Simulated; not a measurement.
# The cost of calculations on C6H12CuNO

C6H12CuNO has 21 atoms, and is taken here as neutral and with spin multiplicity 1. A run at the RPA@PBE/def2-TZVP level (365 basis functions) finished in 31 s, on 4 threads of an Arm Neoverse V1, building on an earlier run. Every run below took under a minute.

Neighbour distances include: Cu–O 1.79 Å, Cu–N 1.80 Å, C–O 1.40 Å, C–N 1.17 Å. Single points, computed with an electronic-structure code. Settings: no search from other starts. Each run used 4 threads of an Arm Neoverse V1.

| Method | Basis | Energy (hartree) | Correlation energy (hartree) | HOMO–LUMO gap (eV) | Dipole (D) | Wall time | Notes |
| --- | --- | --- | --- | --- | --- | --- | --- |
| PBE-D4 | def2-TZVP (365 functions) | −2005.84399 | – | 2.50 | 8.50 | 10 s | started from an earlier run; also forces |
| B97M-V | def2-TZVP (365 functions) | −2006.16984 | – | 2.94 | – | 36 s | started from an earlier run |
| r²SCAN-D4 | def2-TZVP (365 functions) | −2006.31655 | – | 2.84 | – | 16 s | started from an earlier run |
| HF | 6-31G (123 functions) | −2002.00682 | – | 10.94 | – | 1.9 s |  |
| B3LYP-D4 | 6-31G (123 functions) | −2006.07689 | – | 4.10 | – | 3.4 s |  |
| PBE0-D4 | def2-TZVP (365 functions) | −2005.85800 | – | 4.57 | – | 19 s | started from an earlier run |
| PBE-QIDH | def2-TZVP (365 functions) | −2005.50115 | – | – | – | 28 s | 17 frozen orbitals; started from an earlier run |
| MP2 | def2-TZVP (365 functions) | −2004.48044 | −1.90656 | – | – | 22 s | 17 frozen orbitals; started from an earlier run |
| RPA@PBE | def2-TZVP (365 functions) | −2005.31546 | −2.88629 | – | – | 31 s | 17 frozen orbitals; started from an earlier run |

On like hardware and at like settings, B3LYP-D4/6-31G took about 1.8 times as long as HF/6-31G. No ratio to HF/6-31G is drawn for the other higher levels, since the runs differ in settings.

The RPA@PBE/def2-TZVP run was launched with `dft run in.yaml --threads 4 --pin off --events-out ev --progress --plain --max-ram 6963MiB`.

Each time is the wall time of a single run on a shared host, where other jobs can slow it. The program was a development build of December 2026, and later builds may differ in speed. The results hold for the settings shown, and need not be converged.
